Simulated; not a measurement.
# What PBE and HSE06 cost for Ga16As15P

The system is a supercell of composition Ga16As15P with a charge of −1 per cell. A run at the HSE06 level (32 atoms, 1×1×1 shifted k mesh) needed 3.1 min, on 8 threads of an Intel Xeon 6975P-C (Granite Rapids), building on an earlier run. Every run below took under five minutes.

Cell: 32 atoms, edges of 9.812 Å, angles of 109.5°, 22.72 Å³ per atom. Single points with forces, run with an electronic-structure code. Settings: a 1×1×1 shifted k mesh; spin-polarised; total moment held. Each run used 8 threads of an Intel Xeon 6975P-C (Granite Rapids).

| Method | Basis | Gap (eV) | Largest force (eV/Å) | Net moment (μB) | Wall time | Notes |
| --- | --- | --- | --- | --- | --- | --- |
| PBE | PAW (an earlier set), 550 eV | 0.06 | 0.004 | 1.00 | 12 s |  |
| r²SCAN | PAW (an earlier set), 500 eV | 0.12 | 0.041 | 1.00 | 14 s |  |
| HSE06 | PAW (an earlier set), 420 eV | – | 0.036 | – | 3.1 min | started from an earlier run; also populations, field gradients and analysis of states |

No ratio to PBE is drawn for r²SCAN or HSE06, since the runs differ in settings. At one k point in this cell, the results of HSE06 may be off.

The HSE06 run was launched with `dft run input.yaml --threads 8 --pin off --max-ram 19783MiB --backend cpu --events-out ev --progress --plain --runs-dir out`.

Each time is the wall time of a single run on a host shared with other jobs, which makes it rough. The times of the program are those of a development build of December 2026. With spin, its times can include a search for a lower state. Gaps lie between the cell's highest filled and lowest empty level on the k mesh. The 1×1×1 mesh is coarse, and a denser one would cost more. Results belong to these settings; their convergence is not shown here.
